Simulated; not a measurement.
# Timings for AlB63N63: r²SCAN and HSE06

The system is a supercell of composition AlB63N63 with a charge of +3 per cell. A run at the HSE06 level (127 atoms, 1×1×1 shifted k mesh) finished in 15 s, on one NVIDIA H100 GPU and 4 threads of an AMD EPYC 7R13 (Zen 3).

Cell: 127 atoms, edges of 9.953, 9.953 and 12.991 Å, angles of 90°, 90° and 120°, 8.78 Å³ per atom. Single points with forces, run with an electronic-structure code. Settings: a 1×1×1 shifted k mesh; no spin polarisation. Each run used one NVIDIA H100 GPU and 4 threads of an AMD EPYC 7R13 (Zen 3).
- r²SCAN (plane waves to 500 eV with PAW (an earlier set)): 2.4 s; gap 1.40 eV, largest force 0.351 eV/Å
- HSE06 (plane waves to 420 eV with PAW (an earlier set)): 15 s; gap 2.17 eV, largest force 0.478 eV/Å

No cost ratio is given, since the runs differ in settings.

Times are wall-clock times, each measured once on a host shared with other jobs, which makes it rough. Other jobs may have used the GPU too. The program was a development build of December 2026, and later builds may differ in speed. Gaps lie between the cell's highest filled and lowest empty level on the k mesh. The 1×1×1 mesh is coarse, and a denser one would cost more. Results belong to these settings; their convergence is not shown here.
